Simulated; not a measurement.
# The cost of calculations on BaNb2V2O11

The system is a crystal of composition BaNb2V2O11. A run at the HSE06 level (16 atoms, 4×4×4 k mesh) finished in 5.7 min, on one NVIDIA H100 GPU and 2 threads of an AMD EPYC 7R13 (Zen 3). Every run below took under ten minutes.

Cell: 16 atoms, space group R-3m, edges of 9.949 Å, angles of 32.4°, 15.74 Å³ per atom. Single points with forces, stress and bands on a path, computed with an electronic-structure code. Settings: no spin polarisation. Hardware for each run: one NVIDIA H100 GPU and 2 threads of an AMD EPYC 7R13 (Zen 3).
- PBE (plane waves to 420 eV with PAW; 6×6×6 mesh): 36 s; gap 2.25 eV, pressure 3.3 GPa, largest force 0.509 eV/Å
- r²SCAN (plane waves to 500 eV with PAW; 6×6×6 mesh): 36 s; gap 2.62 eV, pressure 0.0 GPa, largest force 0.002 eV/Å
- HSE06 (plane waves to 420 eV with PAW; 4×4×4 mesh): 5.7 min; gap 3.58 eV, pressure −2.4 GPa, largest force 0.856 eV/Å
- PBE0 (plane waves to 420 eV with PAW; 4×4×4 mesh): 5.3 min; gap 4.33 eV, pressure −2.4 GPa, largest force 0.865 eV/Å

No ratio to PBE is drawn for r²SCAN, HSE06 or PBE0, since the runs differ in settings. A busy host probably lengthened the runs of PBE and r²SCAN.

Starting cell: 16 atoms, space group R-3m, edges of 10.029 Å, angles of 32.4°, 16.11 Å³ per atom. Relaxation of cell and atoms, computed with an electronic-structure code. Settings: plane waves to 500 eV with PAW; a 6×6×6 k mesh; no spin polarisation. r²SCAN took 83 s on one NVIDIA H100 GPU and 2 threads of an AMD EPYC 7R13 (Zen 3). Result: relaxed volume 15.74 Å³/atom, gap 2.62 eV.

A busy host probably lengthened the run of r²SCAN.

Each time is the wall time of a single run on a host shared with other jobs, which makes it rough. Other jobs may have used the GPU too. The times of the program are those of a development build of December 2026. Gaps are read on the k mesh, which can miss the band edges. The results hold for the settings shown, and need not be converged.
